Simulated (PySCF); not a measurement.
# The cost of calculations on BHBr3

BHBr3 (SMILES Br[BH-](Br)Br) has 5 atoms, and is taken here with a charge of −1 and with spin multiplicity 1. An NMR calculation at the PBE0/pcSseg-1 level (145 basis functions) finished in 12 s in PySCF, on 1 thread of an Arm Neoverse V1. Every run below took under a minute.

Neighbour distances: B–Br 2.04 Å, B–H 1.21 Å. NMR calculation, run with PySCF 2.14.0 (with in-house routines). Settings: pcSseg-1 (145 functions); density fitting. PBE0 took 12 s on 1 thread of an Arm Neoverse V1. Result: mean H shielding 26.23 ppm, HOMO–LUMO gap 8.40 eV.

The geometry is the same as above. Single point, run with PySCF 2.14.0 (with in-house routines). Settings: ma-def2-TZVP (197 functions); density fitting. ωB97X-D3(BJ) took 12 s on 1 thread of an Arm Neoverse V1. Result: energy −7747.89795 hartree, HOMO–LUMO gap 9.42 eV.

Times are wall-clock times, each measured once on a host shared with other jobs, which makes it rough. The results hold for the settings shown, and need not be converged.
